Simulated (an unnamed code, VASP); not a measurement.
# Timings for SrLa2S4: PBEsol and r²SCAN

The system is a crystal of composition SrLa2S4. A relaxation of cell and atoms at the r²SCAN+rVV10 level (7 atoms, 6×6×6 k mesh) needed 1.7 min in the unnamed code, on 4 threads of an Arm Neoverse V1.

Starting cell: 7 atoms, space group R-3m, edges of 11.915 Å, angles of 22.8°, 31.97 Å³ per atom. Relaxation of cell and atoms, run with the unnamed code. Further output: fields on a grid. Settings: plane waves to 500 eV with PAW; a 6×6×6 k mesh; no spin polarisation. r²SCAN+rVV10 took 1.7 min on 4 threads of an Arm Neoverse V1. Result: relaxed volume 32.79 Å³/atom, gap 1.80 eV.

The cell is the same as at the start above. Single point with forces and stress, computed with VASP 6.6.1. Settings: plane waves to 500 eV with PAW (La, S, Sr_sv); a 6×6×6 k mesh; no spin polarisation; PBEsol. Result: gap 1.46 eV, pressure 0.0 GPa, largest force 0.022 eV/Å.

The r²SCAN+rVV10 run was launched with `dft run input.yaml --threads 4 --pin off --max-ram 4608MiB --backend cpu --events-out ev --progress --plain --runs-dir out`.

Times are wall-clock times, each measured once on a shared host, where other jobs can slow it. The times of the unnamed code are those of a development build of December 2026. Gaps are read on the k mesh, which can miss the band edges. Results belong to these settings; their convergence is not shown here.
